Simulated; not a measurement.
# The cost of calculations on CH5Cl2FGeSi

CH5Cl2FGeSi (SMILES F[SiH2][CH2][GeH]([Cl])[Cl]) has 11 atoms, and is taken here as neutral and with spin multiplicity 1. A run at the r²SCAN-D4/def2-SVP level (139 basis functions) finished in 1.9 s, on 2 threads of an AMD EPYC 9R45 (Zen 5). Every run below took under ten seconds.

Neighbour distances include: Ge–Cl 2.12 Å, Ge–C 1.99 Å, Si–F 1.61 Å, Si–C 1.90 Å. Single points, run with an electronic-structure code. Each one ran with 2 threads of an AMD EPYC 9R45 (Zen 5).
- r²SCAN-D4 (def2-SVP, 139 functions; no search from other starts): 1.9 s; energy −3427.10499 hartree
- HF (STO-3G, 60 functions): 0.32 s; energy −3385.04523 hartree

No cost ratio is given, since the runs differ in settings.

The r²SCAN-D4/def2-SVP run was launched with `dft run input.yaml --threads 2 --pin off --max-ram 4350MiB --events-out events.jsonl --progress --plain --runs-dir runs`.

Each time is the wall time of a single run on a shared host, where other jobs can slow it. The program was a development build of December 2026, and later builds may differ in speed. Unless noted, its times include a search for a lower state from other starts. The results hold for the settings shown, and need not be converged.
